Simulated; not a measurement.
# The cost of calculations on C2Si3

C2Si3 has 5 atoms, and is taken here as neutral and with spin multiplicity 1. A run at the CCSD(T)/def2-TZVPP level (188 basis functions) took 13 s, on 4 threads of an Intel Xeon at 2.8 GHz, building on an earlier run. Every run below took under a minute.

Neighbour distances: Si–Si 2.32 to 2.40 Å, Si–C 1.82 to 2.21 Å, C–C 1.32 Å. Single points, computed with an electronic-structure code. Settings: no search from other starts; started from an earlier run. Each run used 4 threads of an Intel Xeon at 2.8 GHz.

| Method | Basis | Energy (hartree) | Correlation energy (hartree) | HOMO–LUMO gap (eV) | Dipole (D) | Wall time | Notes |
| --- | --- | --- | --- | --- | --- | --- | --- |
| PBE-D4 | def2-TZVP (173 functions) | −944.06684 | – | 1.85 | – | 1.1 s |  |
| r²SCAN-D4 | def2-TZVP (173 functions) | −944.45523 | – | 2.08 | – | 2.1 s |  |
| HF | def2-TZVP (173 functions) | −942.38438 | – | 7.82 | – | 1.3 s |  |
| BHLYP-D4 | def2-TZVP (173 functions) | −944.52331 | – | 4.80 | – | 2.0 s |  |
| PBE0-D4 | def2-TZVP (173 functions) | −944.12742 | – | 3.34 | 1.76 | 2.4 s | also forces |
| MP2 | def2-TZVP (173 functions) | −942.99635 | −0.61195 | – | – | 1.8 s | 17 frozen orbitals |
| RPA@PBE | def2-TZVP (173 functions) | −943.32500 | −0.99951 | – | – | 2.3 s | 17 frozen orbitals |
| CCSD(T) | def2-TZVPP (188 functions) | −943.06459 | −0.68000 | – | – | 13 s | 17 frozen orbitals |

No ratio to PBE-D4/def2-TZVP is drawn for the higher levels, because of different settings or a start from an earlier run.

The CCSD(T)/def2-TZVPP run was launched with `dft run in.yaml --threads 4 --pin off --events-out ev --progress --plain --max-ram 4787MiB`.

Each time is the wall time of a single run on a host shared with other jobs, which makes it rough. The times of the program are those of a development build of December 2026. Results belong to these settings; their convergence is not shown here.
